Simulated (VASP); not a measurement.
# The cost of calculations on Si7NO16

The system is a supercell of composition Si7NO16 with a charge of +1 per cell. A run at the r²SCAN level (24 atoms, 4×4×4 k mesh) finished in 90 min in VASP, with 1 MPI rank on a virtual AMD Turin.

Cell: 24 atoms, edges of 7.311, 7.007 and 10.127 Å, angles of 90°, 136.2° and 90°, 14.96 Å³ per atom. Single points with forces and stress, computed with VASP 6.6.1. Settings: plane waves to 520 eV with PAW (N, O, Si); a 4×4×4 k mesh; no spin polarisation.

| Method | Largest force (eV/Å) | Wall time | Hardware | Notes |
| --- | --- | --- | --- | --- |
| PBE | 0.156 | 11 min | 1 MPI rank, Intel Xeon 6975P-C (Granite Rapids) |  |
| r²SCAN | 0.265 | 90 min | 1 MPI rank, virtual AMD Turin | also field gradients |

No cost ratio is given, since the runs differ in hardware and settings. The time of r²SCAN includes a first step with PBE, which took 13 min. A busy host probably lengthened the run of r²SCAN.

Each step of the r²SCAN run was launched with `mpirun -np 1 vasp_std > vasp.out`.

Times are wall-clock times, each measured once on a host shared with other jobs, which makes it rough. The results hold for the settings shown, and need not be converged.
